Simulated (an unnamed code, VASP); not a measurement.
# PBr at 5 levels of theory: results, times and hardware

The system is a periodic cell of composition PBr. A run at the HSE06 level (4 atoms, 4×3×3 k mesh) took 5.2 min in the unnamed code, on 2 threads of an AMD EPYC 7R43 (Zen 3).

Cell: 4 atoms, space group P-1, edges of 4.939, 5.589 and 6.306 Å, angles of 93.2°, 96.3° and 111.7°, 39.98 Å³ per atom. Single points with forces, computed with the unnamed code. Settings: no spin polarisation.

| Method | Basis | k mesh | Gap (eV) | Pressure (GPa) | Largest force (eV/Å) | Wall time | Hardware | Notes |
| --- | --- | --- | --- | --- | --- | --- | --- | --- |
| PBE | PAW, 420 eV | 4×3×3 | 1.64 | 0.2 | 0.079 | 5.6 s | 2 threads, AMD EPYC 7R43 (Zen 3) | also stress, bands on a path and fields on a grid |
| r²SCAN | PAW, 500 eV | 4×3×3 | 1.82 | −0.7 | 0.280 | 10 s | 2 threads, AMD EPYC 7R43 (Zen 3) | also stress and bands on a path |
| HSE06 | PAW, 420 eV | 4×3×3 | 2.44 | −0.8 | 0.568 | 5.2 min | 2 threads, AMD EPYC 7R43 (Zen 3) | also stress, bands on a path and fields on a grid |
| HSE06 | PAW, 600 eV | 4×4×3 | 2.30 | – | 0.568 | 1.9 min | 4 threads, Intel Xeon Platinum 8259CL (Cascade Lake) |  |
| PBE0 | PAW, 420 eV | 4×3×3 | 3.17 | −0.8 | 0.605 | 4.6 min | 2 threads, AMD EPYC 7R43 (Zen 3) | also stress, bands on a path and fields on a grid |

No ratio to PBE is drawn for the higher levels, since the runs differ in hardware or settings. The gap is 0.80 eV wider with HSE06 (4×3×3 mesh) than with PBE.

The cell is the same as above. Single points with forces and stress, computed with VASP 6.6.1. Settings: plane waves to 520 eV with PAW (Br, P); a 4×3×3 k mesh; no spin polarisation.

| Method | Gap (eV) | Pressure (GPa) | Largest force (eV/Å) | Hardware |
| --- | --- | --- | --- | --- |
| RPBE | 1.68 | 1.0 | 0.100 | 1 MPI rank, Intel Xeon Platinum 8259CL (Cascade Lake) |
| r²SCAN | 1.81 | −0.9 | 0.427 | 1 MPI rank, Intel Xeon Platinum 8259CL (Cascade Lake) |
| HSE06 | 2.43 | −0.9 | 0.696 | 1 MPI rank, Intel Xeon |

The gap is 0.75 eV wider with HSE06 than with RPBE.

The HSE06 (unnamed code, 4×3×3 mesh) run was launched with `dft run input.yaml --threads 2 --pin off --max-ram 5632MiB --backend cpu --events-out ev --progress --plain --runs-dir out`.

Times are wall-clock times, each measured once on a shared host, where other jobs can slow it. The unnamed code was a development build of December 2026, and later builds may differ in speed. Gaps are read on the k mesh, which can miss the band edges. Results belong to these settings; their convergence is not shown here.
